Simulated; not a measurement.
# What PBE0 and CCSD(T) cost for C2H6BBe

C2H6BBe has 10 atoms, and is taken here as neutral and with spin multiplicity 2. A run at the CCSD(T)/def2-SVP level (81 basis functions) took 17 s, on 1 thread of an Arm Neoverse V1.

Neighbour distances include: C–C 1.41 Å, B–C 1.51 Å, Be–C 1.88 to 1.94 Å, Be–B 1.95 Å. Single points, computed with an electronic-structure code. Settings: unrestricted. Each one ran with 1 thread of an Arm Neoverse V1.

| Method | Basis | Energy (hartree) | Correlation energy (hartree) | Dipole (D) | Wall time | Notes |
| --- | --- | --- | --- | --- | --- | --- |
| PBE0 | def2-TZVPD (187 functions) | −119.23021 | – | 2.06 | 13 s | also forces |
| MP2 | def2-TZVPP (196 functions) | −119.04138 | −0.51316 | – | 6.9 s | 3 frozen orbitals |
| CCSD(T) | def2-SVP (81 functions) | −118.85355 | −0.46007 | – | 17 s | 3 frozen orbitals |

No ratio to PBE0/def2-TZVPD is drawn for MP2/def2-TZVPP or CCSD(T)/def2-SVP, since the runs differ in settings.

The CCSD(T)/def2-SVP run was launched with `dft run input.yaml --threads 1 --pin off --max-ram 2610MiB --events-out events.jsonl --progress --plain --runs-dir runs`.

Times are wall-clock times, each measured once on a shared host, where other jobs can slow it. The times of the program are those of a development build of December 2026. Unless noted, its times include a search for a lower state from other starts. The results hold for the settings shown, and need not be converged.
